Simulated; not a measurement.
Ca3Pb13S16 at 2 levels of theory: results, times and hardware

The system is a periodic cell of composition Ca3Pb13S16. A run at the HSE06 level (64 atoms, 1×1×1 k mesh) finished in 25 s, on one NVIDIA GB200 GPU and 8 threads of an Arm Neoverse V2. Every run below took under a minute.

Cell: 64 atoms, space group P1, edges of 11.714 Å, angles of 90°, 25.11 Å³ per atom. Single points with forces, populations and analysis of states, run with an electronic-structure code. Settings: a 1×1×1 k mesh; no spin polarisation. Each one ran with one NVIDIA GB200 GPU and 8 threads of an Arm Neoverse V2.

Method  Basis        Gap (eV)  Largest force (eV/Å)  Wall time
r²SCAN  PAW, 500 eV  0.87      0.244                 4.2 s
HSE06   PAW, 420 eV  1.15      0.228                 25 s

No ratio is drawn from the two times, since the runs differ in settings.

The HSE06 run was launched with:
    dft run in.yaml --threads 8 --pin off --max-ram 118750MiB --runs-dir r --events-out ev --progress --plain --backend cuda --devices 0, --max-vram 170GiB

Times are wall-clock times, each measured once on a host shared with other jobs, which makes it rough. Other jobs may have used the GPU too. The times of the program are those of a development build of December 2026. Gaps are read on the k mesh, which can miss the band edges. The results hold for the settings shown, and need not be converged.
